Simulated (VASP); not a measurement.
# LaVSe2O at 3 levels of theory: results, times and hardware

The system is a crystal of composition LaVSe2O. A run at the r²SCAN level (10 atoms, 6×6×3 k mesh) finished in 60 min in VASP, with 1 MPI rank on an Intel Xeon (Emerald Rapids).

Cell: 10 atoms, space group C2/m, edges of 6.170, 6.170 and 8.436 Å, angles of 90.2°, 90.2° and 36.7°, 19.20 Å³ per atom. Single points with forces and stress, computed with VASP 6.6.1. Settings: no spin polarisation.
- PBE+U (plane waves to 600 eV with PAW (La, O, Se, V_sv); 6×6×3 mesh; U = 3.1 eV on V): 24 min with 1 MPI rank on an Intel Xeon; gap 0.44 eV, pressure 1.3 GPa, largest force 0.618 eV/Å
- PBEsol+U (plane waves to 600 eV with PAW (La, O, Se, V_sv); 5×5×3 mesh; U = 5 eV on V; also fields on a grid): 21 min with 1 MPI rank on an Intel Xeon; gap 0.76 eV, pressure −1.6 GPa, largest force 0.430 eV/Å
- r²SCAN (plane waves to 660 eV with PAW (La, O, Se, V_sv); 6×6×3 mesh): 60 min with 1 MPI rank on an Intel Xeon (Emerald Rapids); no gap, pressure −2.0 GPa, largest force 0.760 eV/Å

No ratio to PBE+U is drawn for r²SCAN, since the runs differ in hardware and settings. The time of r²SCAN includes a first step with PBE, which took 15 min.

Each step of the r²SCAN run was launched with `mpirun -np 1 vasp_std > vasp.out`.

Times are wall-clock times, each measured once on a shared host, where other jobs can slow it. Gaps are read on the k mesh, which can miss the band edges. Results belong to these settings; their convergence is not shown here.
